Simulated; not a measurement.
C2H6O2Se at 12 levels of theory: results, times and hardware

C2H6O2Se (SMILES CC(O)(O)[SeH]) has 11 atoms, and is taken here as neutral and with spin multiplicity 1. A run at the CCSD(T)/def2-TZVPP level (256 basis functions) needed 6.0 min, on 4 threads of an Arm Neoverse V1. Every run below took under ten minutes.

Neighbour distances include: C–Se 2.02 Å, C–O 1.39 Å, C–C 1.50 Å, Se–H 1.47 Å. Single points, computed with an electronic-structure code. Each one ran with 4 threads of an Arm Neoverse V1.

Method      Basis                       Energy (hartree)  Correlation energy (hartree)  HOMO–LUMO gap (eV)  Dipole (D)  Wall time  Notes
BLYP-D4     def2-TZVPP (256 functions)  −2631.90814       –                             4.37                –           2.5 s
revPBE-D4   def2-TZVPP (256 functions)  −2631.67810       –                             4.49                –           2.5 s
B97M-V      def2-TZVPP (256 functions)  −2631.43909       –                             5.04                –           12 s
r²SCAN-D4   def2-TZVPP (256 functions)  −2631.79402       –                             4.98                1.12        6.0 s      also forces
HF          STO-3G (44 functions)       −2599.51774       –                             –                   1.50        0.31 s     also forces
HSE06-D4    def2-TZVPP (256 functions)  −2631.38255       –                             5.77                –           4.1 s
PBE0-D4     def2-TZVPP (256 functions)  −2631.39136       –                             6.54                –           3.8 s
r²SCAN0-D4  def2-TZVPP (256 functions)  −2631.75484       –                             6.89                –           6.0 s
PBE-QIDH    def2-TZVPP (256 functions)  −2631.03647       –                             –                   –           7.5 s      13 frozen orbitals
MP2         def2-QZVPP (497 functions)  −2630.41687       −1.47098                      –                   –           34 s       13 frozen orbitals
RPA@PBE     def2-TZVPP (256 functions)  −2630.54241       −1.71948                      –                   –           7.0 s      13 frozen orbitals
CCSD(T)     def2-TZVPP (256 functions)  −2630.06358       −1.17564                      –                   –           6.0 min    13 frozen orbitals

On like hardware and at like settings, PBE-QIDH/def2-TZVPP took about 3.0 times as long as BLYP-D4/def2-TZVPP, RPA@PBE/def2-TZVPP about 2.8 times and CCSD(T)/def2-TZVPP about 140 times. No ratio to BLYP-D4/def2-TZVPP is drawn for r²SCAN-D4/def2-TZVPP or MP2/def2-QZVPP, since the runs differ in settings.

The CCSD(T)/def2-TZVPP run was launched with:
    dft run in.yaml --threads 4 --pin off --events-out ev --progress --plain --max-ram 10444MiB

Each time is the wall time of a single run on a host shared with other jobs, which makes it rough. The program was a development build of December 2026, and later builds may differ in speed. Unless noted, its times include a search for a lower state from other starts. Results belong to these settings; their convergence is not shown here.
